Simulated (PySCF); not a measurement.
# What PBE and HSE06 cost for CH2Cl2Mg

CH2Cl2Mg has 6 atoms, and is taken here with a charge of +2 and with spin multiplicity 1. A run at the HSE06/def2-TZVP level (149 basis functions) finished in 8.7 s in PySCF, on 1 thread of an Arm Neoverse N1. Every run below took under a minute.

Neighbour distances: Mg–Cl 2.15 Å, C–Cl 1.59 Å, C–H 1.10 Å. No bond of normal length joins MgCl and CH2Cl, which come within 80.22 Å. Single points, computed with PySCF 2.14.0 (with in-house routines). Settings: def2-TZVP (149 functions); density fitting. Each run used 1 thread of an Arm Neoverse N1.
- OPBE: 7.2 s; energy −1159.10386 hartree, HOMO–LUMO gap 0.11 eV
- PBE-D3(BJ): 6.4 s; energy −1158.64449 hartree, HOMO–LUMO gap 0.21 eV
- M06-L: 10 s; energy −1159.17964 hartree, HOMO–LUMO gap 0.24 eV
- HSE06: 8.7 s; energy −1158.78879 hartree, HOMO–LUMO gap 1.81 eV
- PBE0-D3(BJ): 3.9 s; energy −1158.73728 hartree, HOMO–LUMO gap 2.59 eV
- ωB97X-D3(BJ): 5.2 s; energy −1159.24154 hartree, HOMO–LUMO gap 7.40 eV

With matching settings and hardware, PBE0-D3(BJ) took about 0.61 times as long as PBE-D3(BJ). A ratio under one can come from fewer iterations or a quieter host. No ratio to PBE-D3(BJ) is drawn for M06-L, since the runs differ in settings.

Each time is the wall time of a single run on a shared host, where other jobs can slow it. The results hold for the settings shown, and need not be converged.
